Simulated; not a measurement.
Timings for C2H4O2: r²SCAN and PBE0

C2H4O2 (SMILES C=C(O)O) has 8 atoms, and is taken here as neutral and with spin multiplicity 3, which need not be its ground state. A run at the PBE0/def2-TZVPD level (190 basis functions) took 25 s, on 2 threads of an AMD EPYC (Zen 3). Every run below took under a minute.

Neighbour distances: C–O 1.35 to 1.37 Å, C–C 1.35 Å, O–H 0.97 to 0.98 Å, C–H 1.10 Å. Single point, computed with an electronic-structure code. Settings: def2-TZVPD (190 functions); unrestricted. PBE0 took 25 s on 2 threads of an AMD EPYC (Zen 3). Result: energy −228.72908 hartree.

Another geometry was used too. Neighbour distances: C–O 1.35 to 1.37 Å, C–C 1.33 Å, O–H 0.96 to 0.97 Å, C–H 1.07 Å. Single point, computed with an electronic-structure code. Settings: def2-SVP (76 functions); unrestricted; no search from other starts. r²SCAN-D4 took 3.6 s on 2 threads of an AMD EPYC (Zen 3). Result: energy −228.57766 hartree.

The PBE0/def2-TZVPD run was launched with:
    dft run input.yaml --threads 2 --pin off --max-ram 5220MiB --events-out events.jsonl --progress --plain --runs-dir runs

Each time is the wall time of a single run on a shared host, where other jobs can slow it. The program was a development build of December 2026, and later builds may differ in speed. Unless noted, its times include a search for a lower state from other starts. The results hold for the settings shown, and need not be converged.
